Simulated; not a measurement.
# The cost of calculations on BSiH4O

BSiH4O (SMILES B[Si].O) has 7 atoms, and is taken here as neutral and with spin multiplicity 2. A run at the r²SCAN-D4/def2-SVP level (66 basis functions) took 7.8 s, on 1 thread of an AMD EPYC (Zen 3). Every run below took under ten seconds.

Neighbour distances: B–Si 1.91 Å, O–H 0.96 to 0.98 Å, B–H 1.19 Å. No bond of normal length joins BSiH2 and H2O, which come within 1.99 Å. Single points, computed with an electronic-structure code. Settings: unrestricted. Each run used 1 thread of an AMD EPYC (Zen 3).
- r²SCAN-D4 (def2-SVP, 66 functions; no search from other starts): 7.8 s; energy −391.57959 hartree
- HF (STO-3G, 23 functions): 0.79 s; energy −385.97398 hartree

No ratio is drawn from the two times, since the runs differ in settings.

The r²SCAN-D4/def2-SVP run was launched with `dft run input.yaml --threads 1 --pin off --max-ram 2610MiB --events-out events.jsonl --progress --plain --runs-dir runs`.

Each time is the wall time of a single run on a shared host, where other jobs can slow it. The times of the program are those of a development build of December 2026. Unless noted, its times include a search for a lower state from other starts. Results belong to these settings; their convergence is not shown here.
